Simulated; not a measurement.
How long does CCSD(T) take for CH5FGeOSi?

CH5FGeOSi (SMILES O=[CH][GeH]([F])[SiH3]) has 10 atoms, and is taken here as neutral and with spin multiplicity 1. A run at the CCSD(T)/def2-SVP level (117 basis functions) took 10 s, on 2 threads of an Intel Xeon 6975P-C (Granite Rapids).

Neighbour distances include: Ge–Si 2.40 Å, Ge–F 1.78 Å, Ge–C 2.02 Å, C–O 1.21 Å. Single points, computed with an electronic-structure code. Each one ran with 2 threads of an Intel Xeon 6975P-C (Granite Rapids).

Method   Basis                       Energy (hartree)  Correlation energy (hartree)  Wall time  Notes
MP2      def2-TZVPP (253 functions)  −2580.50668       −1.01403                      5.1 s      17 frozen orbitals
CCSD(T)  def2-SVP (117 functions)    −2579.73993       −0.88292                      10 s       17 frozen orbitals

No ratio is drawn from the two times, since the runs differ in settings.

Another geometry was used too. Neighbour distances include: Ge–Si 2.38 Å, Ge–F 1.80 Å, Ge–C 2.02 Å, C–O 1.20 Å. Single point, run with an electronic-structure code. Settings: def2-SVP (117 functions); no search from other starts. r²SCAN-D4 took 1.1 s on 2 threads of an Intel Xeon 6975P-C (Granite Rapids). Result: energy −2582.01876 hartree, HOMO–LUMO gap 3.39 eV.

The CCSD(T)/def2-SVP run was launched with:
    dft run input.yaml --threads 2 --pin off --max-ram 5220MiB --events-out events.jsonl --progress --plain --runs-dir runs

Times are wall-clock times, each measured once on a host shared with other jobs, which makes it rough. The program was a development build of December 2026, and later builds may differ in speed. Unless noted, its times include a search for a lower state from other starts. The results hold for the settings shown, and need not be converged.
